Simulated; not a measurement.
# The cost of calculations on Zn2Al46N48

The system is a supercell of composition Zn2Al46N48. A run at the r²SCAN level (96 atoms, 1×1×1 shifted k mesh) finished in 3.9 s, on one NVIDIA GB200 GPU and 8 threads of an Arm Neoverse V2.

Cell: 96 atoms, edges of 9.341, 10.787 and 9.967 Å, angles of 90°, 10.46 Å³ per atom. Single point with forces, populations and analysis of states, computed with an electronic-structure code. Settings: plane waves to 500 eV with PAW; a 1×1×1 shifted k mesh; no spin polarisation; symmetry off. r²SCAN took 3.9 s on one NVIDIA GB200 GPU and 8 threads of an Arm Neoverse V2. Result: gap 0.03 eV, largest force 0.142 eV/Å.

Starting cell: 96 atoms, edges of 9.341, 10.787 and 9.967 Å, angles of 90°, 10.46 Å³ per atom. Its atoms' positions may differ from those above. Relaxation of the atoms, computed with an electronic-structure code. Further output: populations. Settings: plane waves to 420 eV with PAW; a 1×1×1 shifted k mesh; no spin polarisation; symmetry off. PBEsol took 4.2 s on one NVIDIA GB200 GPU and 8 threads of an Arm Neoverse V2. Result: gap 0.03 eV.

The r²SCAN run was launched with `dft run in.yaml --threads 8 --pin off --max-ram 118750MiB --runs-dir r --events-out ev --progress --plain --backend cuda --devices 0, --max-vram 170GiB`.

Times are wall-clock times, each measured once on a host shared with other jobs, which makes it rough. Other jobs may have used the GPU too. The program was a development build of December 2026, and later builds may differ in speed. Gaps lie between the cell's highest filled and lowest empty level on the k mesh. Results belong to these settings; their convergence is not shown here.
